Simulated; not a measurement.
# The cost of calculations on SnHOF2

SnHOF2 (SMILES [OH][Sn]([F])[F]) has 5 atoms, and is taken here as neutral and with spin multiplicity 2. A run at the CCSD(T)/def2-TZVPP level (157 basis functions) needed 3.4 min, on 4 threads of an Arm Neoverse V1. Every run below took under five minutes.

Neighbour distances: Sn–F 1.91 to 1.92 Å, Sn–O 1.96 Å, O–H 0.96 Å. Single points, run with an electronic-structure code. Settings: unrestricted; core potential. Each one ran with 4 threads of an Arm Neoverse V1.

| Method | Basis | Energy (hartree) | Correlation energy (hartree) | Dipole (D) | Wall time | Notes |
| --- | --- | --- | --- | --- | --- | --- |
| LDA | def2-TZVPP (157 functions) | −487.86203 | – | – | 1.0 s |  |
| revPBE-D4 | def2-TZVPP (157 functions) | −489.96707 | – | – | 1.8 s |  |
| B97M-V | def2-TZVPP (157 functions) | −489.90554 | – | – | 8.0 s |  |
| r²SCAN-D4 | def2-TZVPP (157 functions) | −489.96995 | – | 3.27 | 4.5 s | also forces |
| CAM-B3LYP-D4 | def2-TZVPP (157 functions) | −489.92204 | – | – | 2.8 s |  |
| HSE06-D4 | def2-TZVPP (157 functions) | −489.72414 | – | – | 2.7 s |  |
| PBE0-D4 | def2-TZVPP (157 functions) | −489.73678 | – | – | 2.6 s |  |
| B2PLYP | def2-TZVPP (157 functions) | −489.64308 | – | – | 5.0 s | 7 frozen orbitals |
| MP2 | def2-QZVPP (283 functions) | −489.20584 | −1.32643 | – | 11 s | 7 frozen orbitals |
| RPA@PBE | def2-TZVPP (157 functions) | −489.31825 | −1.53411 | – | 5.5 s | 7 frozen orbitals |
| CCSD(T) | def2-TZVPP (157 functions) | −488.93021 | −1.06830 | – | 3.4 min | 7 frozen orbitals |

No ratio to LDA/def2-TZVPP is drawn for the higher levels, because of different settings or searches for a lower state.

The CCSD(T)/def2-TZVPP run was launched with `dft run in.yaml --threads 4 --pin off --events-out ev --progress --plain --max-ram 10444MiB`.

Times are wall-clock times, each measured once on a host shared with other jobs, which makes it rough. The times of the program are those of a development build of December 2026. Unless noted, its times include a search for a lower state from other starts. Results belong to these settings; their convergence is not shown here.
